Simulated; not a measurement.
# What r²SCAN and CCSD(T) cost for C6H7FN2

C6H7FN2 (SMILES C=C1NC=C(C)N=C1F) has 16 atoms, and is taken here as neutral and with spin multiplicity 1. A run at the CCSD(T)/def2-SVP level (161 basis functions) took 42 s, on 2 threads of an AMD EPYC 9R45 (Zen 5). Every run below took under a minute.

Neighbour distances include: C–F 1.34 Å, C–N 1.28 to 1.40 Å, C–C 1.36 to 1.50 Å, N–H 1.02 Å. Single points, run with an electronic-structure code. Each one ran with 2 threads of an AMD EPYC 9R45 (Zen 5).
- MP2 (def2-TZVPP, 377 functions; 9 frozen orbitals): 11 s; energy −441.35266 hartree, correlation energy −1.60951 hartree
- CCSD(T) (def2-SVP, 161 functions; 9 frozen orbitals): 42 s; energy −440.64606 hartree, correlation energy −1.40514 hartree

No ratio is drawn from the two times, since the runs differ in settings.

Another geometry was used too. Neighbour distances include: C–F 1.34 Å, C–N 1.27 to 1.40 Å, C–C 1.34 to 1.49 Å, N–H 1.01 Å. Single point, computed with an electronic-structure code. Settings: def2-SVP (161 functions); no search from other starts. r²SCAN-D4 took 1.6 s on 2 threads of an AMD EPYC 9R45 (Zen 5). Result: energy −441.60638 hartree, HOMO–LUMO gap 2.69 eV.

The CCSD(T)/def2-SVP run was launched with `dft run input.yaml --threads 2 --pin off --max-ram 5220MiB --events-out events.jsonl --progress --plain --runs-dir runs`.

Each time is the wall time of a single run on a shared host, where other jobs can slow it. The times of the program are those of a development build of December 2026. Unless noted, its times include a search for a lower state from other starts. The results hold for the settings shown, and need not be converged.
